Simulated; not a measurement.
# How long does r²SCAN take for VAs?

The system is a crystal of composition VAs. A run at the r²SCAN level (2 atoms, 12×12×12 k mesh) needed 85 s, on 2 threads of an Arm Neoverse V2.

Cell: 2 atoms, space group Fm-3m, edges of 3.618 Å, angles of 60°, 16.74 Å³ per atom. Single points with forces, stress and populations, computed with an electronic-structure code. Settings: spin-polarised. Each one ran with 2 threads of an Arm Neoverse V2.
- PBE (plane waves to 420 eV with PAW; 8×8×8 mesh): 1.9 s; no gap, pressure −0.4 GPa, net moment 1.74 μB
- r²SCAN (plane waves to 500 eV with PAW; 12×12×12 mesh): 85 s; no gap, pressure 1.6 GPa, net moment 1.94 μB

No cost ratio is given, since the runs differ in settings.

Starting cell: 2 atoms, space group Fm-3m, edges of 3.371 Å, angles of 60°, 13.54 Å³ per atom. Relaxation of cell and atoms, run with an electronic-structure code. Further output: populations. Settings: plane waves to 500 eV with PAW; an 8×8×8 k mesh; spin-polarised. r²SCAN took 91 s on 1 thread of an Intel Xeon at 2.5 GHz (Skylake/Cascade Lake). Result: relaxed volume 16.92 Å³/atom, no gap, net moment 1.98 μB.

The r²SCAN (single point) run was launched with `dft run input.yaml --threads 2 --pin off --max-ram 2662MiB --backend cpu --events-out ev --progress --plain --runs-dir out`.

Each time is the wall time of a single run on a shared host, where other jobs can slow it. The program was a development build of December 2026, and later builds may differ in speed. With spin, its times can include a search for a lower state. Some runs may not have reached the lowest state. Results belong to these settings; their convergence is not shown here.
